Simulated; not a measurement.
# C4H10Cl2Zr at 8 levels of theory: results, times and hardware

C4H10Cl2Zr has 17 atoms, and is taken here as neutral and with spin multiplicity 1. A run at the CCSD(T)/def2-SVP level (173 basis functions) took 1.8 min, on 4 threads of an Arm Neoverse V1, building on an earlier run. Every run below took under five minutes.

Neighbour distances: Zr–Cl 2.36 Å, Zr–C 2.20 Å, C–C 1.53 Å, C–H 1.11 to 1.12 Å. Single points, computed with an electronic-structure code. Settings: no search from other starts; core potential; started from an earlier run. Hardware for each run: 4 threads of an Arm Neoverse V1.

| Method | Basis | Energy (hartree) | Correlation energy (hartree) | HOMO–LUMO gap (eV) | Dipole (D) | Wall time | Notes |
| --- | --- | --- | --- | --- | --- | --- | --- |
| PBE-D4 | def2-TZVP (298 functions) | −1125.56624 | – | 3.48 | – | 4.7 s |  |
| revPBE-D4 | def2-TZVP (298 functions) | −1126.00594 | – | 3.54 | – | 4.6 s |  |
| r²SCAN-D4 | def2-TZVP (298 functions) | −1126.01329 | – | 3.94 | 2.15 | 12 s | also forces |
| PBE0-D4 | def2-TZVP (298 functions) | −1125.64118 | – | 5.64 | – | 8.5 s |  |
| B2PLYP | def2-TZVP (298 functions) | −1125.61915 | – | – | – | 15 s | 14 frozen orbitals |
| MP2 | def2-TZVP (298 functions) | −1124.43460 | −1.37026 | – | – | 9.0 s | 14 frozen orbitals |
| RPA@PBE | def2-TZVP (298 functions) | −1125.20802 | −2.23386 | – | – | 15 s | 14 frozen orbitals |
| CCSD(T) | def2-SVP (173 functions) | −1123.78927 | −1.21155 | – | – | 1.8 min | 14 frozen orbitals |

No ratio to PBE-D4/def2-TZVP is drawn for the higher levels, because of different settings or a start from an earlier run.

The CCSD(T)/def2-SVP run was launched with `dft run in.yaml --threads 4 --pin off --events-out ev --progress --plain --max-ram 4787MiB`.

Each time is the wall time of a single run on a shared host, where other jobs can slow it. The times of the program are those of a development build of December 2026. Results belong to these settings; their convergence is not shown here.
